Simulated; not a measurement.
# C12H10O4Zr: results and run times by method

C12H10O4Zr has 27 atoms, and is taken here as neutral and with spin multiplicity 3, which need not be its ground state. A run at the PBE0-D4/def2-TZVP level (596 basis functions) took 15 s, on one NVIDIA H100 GPU and 2 threads of an AMD EPYC 7R13 (Zen 3).

Neighbour distances include: Zr–O 2.05 Å, Zr–C 2.53 to 2.97 Å, C–O 1.21 to 1.34 Å, C–C 1.42 to 1.58 Å. Single points, computed with an electronic-structure code. Settings: def2-TZVP (596 functions); unrestricted; no search from other starts; density fitting; core potential. Hardware for each run: one NVIDIA H100 GPU and 2 threads of an AMD EPYC 7R13 (Zen 3).
- PBE-D4 (started from an earlier run): 11 s; energy −810.78618 hartree
- r²SCAN-D4 (started from an earlier run): 10 s; energy −811.26606 hartree
- PBE0-D4: 15 s; energy −810.76585 hartree

No ratio to PBE-D4 is drawn for r²SCAN-D4 or PBE0-D4, because of different settings or a start from an earlier run.

The PBE0-D4 run was launched with `dft run in.yaml --threads 2 --pin off --events-out ev --progress --plain --max-ram 22528MiB --backend cuda --devices 0, --max-vram 18GiB`.

Times are wall-clock times, each measured once on a shared host, where other jobs can slow it. Other jobs may have used the GPU too. The program was a development build of December 2026, and later builds may differ in speed. The results hold for the settings shown, and need not be converged.
